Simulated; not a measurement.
# C8H11Ga: results and run times by method

C8H11Ga has 20 atoms, and is taken here with a charge of +1 and with spin multiplicity 2. A run at the PBE0-D4/def2-TZVP level (362 basis functions) needed 13 s, on one NVIDIA H100 GPU and 2 threads of an AMD EPYC 7R13 (Zen 3).

Neighbour distances: Ga–C 1.98 Å, C–C 1.40 to 1.42 Å, C–H 1.10 to 1.11 Å. Single points, run with an electronic-structure code. Settings: def2-TZVP (362 functions); unrestricted; no search from other starts. Each one ran with one NVIDIA H100 GPU and 2 threads of an AMD EPYC 7R13 (Zen 3).

| Method | Energy (hartree) | Wall time | Notes |
| --- | --- | --- | --- |
| PBE-D4 | −2235.43040 | 8.5 s | started from an earlier run |
| B97M-V | −2235.76626 | 21 s | started from an earlier run |
| PBE0-D4 | −2235.49484 | 13 s |  |

No ratio to PBE-D4 is drawn for B97M-V or PBE0-D4, because of different settings or a start from an earlier run.

The PBE0-D4 run was launched with `dft run in.yaml --threads 2 --pin off --events-out ev --progress --plain --max-ram 32768MiB --backend cuda --devices 0, --max-vram 18GiB`.

Times are wall-clock times, each measured once on a shared host, where other jobs can slow it. Other jobs may have used the GPU too. The times of the program are those of a development build of December 2026. Results belong to these settings; their convergence is not shown here.
